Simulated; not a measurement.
# The cost of calculations on CH4FSiSn

CH4FSiSn (SMILES C[Si](F)=[SnH]) has 8 atoms, and is taken here as neutral and with spin multiplicity 2. A run at the CCSD(T)/def2-SVP level (92 basis functions) took 13 s, on 2 threads of an Intel Xeon 6975P-C (Granite Rapids).

Neighbour distances include: Sn–Si 2.61 Å, Si–F 1.66 Å, Si–C 1.90 Å, Sn–H 1.82 Å. Single points, run with an electronic-structure code. Settings: unrestricted; core potential. Hardware for each run: 2 threads of an Intel Xeon 6975P-C (Granite Rapids).

| Method | Basis | Energy (hartree) | Correlation energy (hartree) | Dipole (D) | Wall time | Notes |
| --- | --- | --- | --- | --- | --- | --- |
| PBE0 | def2-TZVPD (212 functions) | −643.98717 | – | 1.28 | 6.6 s | also forces |
| MP2 | def2-TZVPP (210 functions) | −642.86047 | −0.84276 | – | 7.5 s | 11 frozen orbitals |
| CCSD(T) | def2-SVP (92 functions) | −642.29618 | −0.56714 | – | 13 s | 11 frozen orbitals |

No ratio to PBE0/def2-TZVPD is drawn for MP2/def2-TZVPP or CCSD(T)/def2-SVP, since the runs differ in settings.

Another geometry was used too. Neighbour distances include: Sn–Si 2.49 Å, Si–F 1.64 Å, Si–C 1.91 Å, Sn–H 1.79 Å. Single point, computed with an electronic-structure code. Settings: def2-SVP (92 functions); unrestricted; no search from other starts; core potential. r²SCAN-D4 took 1.5 s on 2 threads of an Intel Xeon 6975P-C (Granite Rapids). Result: energy −643.94947 hartree.

The CCSD(T)/def2-SVP run was launched with `dft run input.yaml --threads 2 --pin off --max-ram 4350MiB --events-out events.jsonl --progress --plain --runs-dir runs`.

Times are wall-clock times, each measured once on a shared host, where other jobs can slow it. The program was a development build of December 2026, and later builds may differ in speed. Unless noted, its times include a search for a lower state from other starts. Results belong to these settings; their convergence is not shown here.
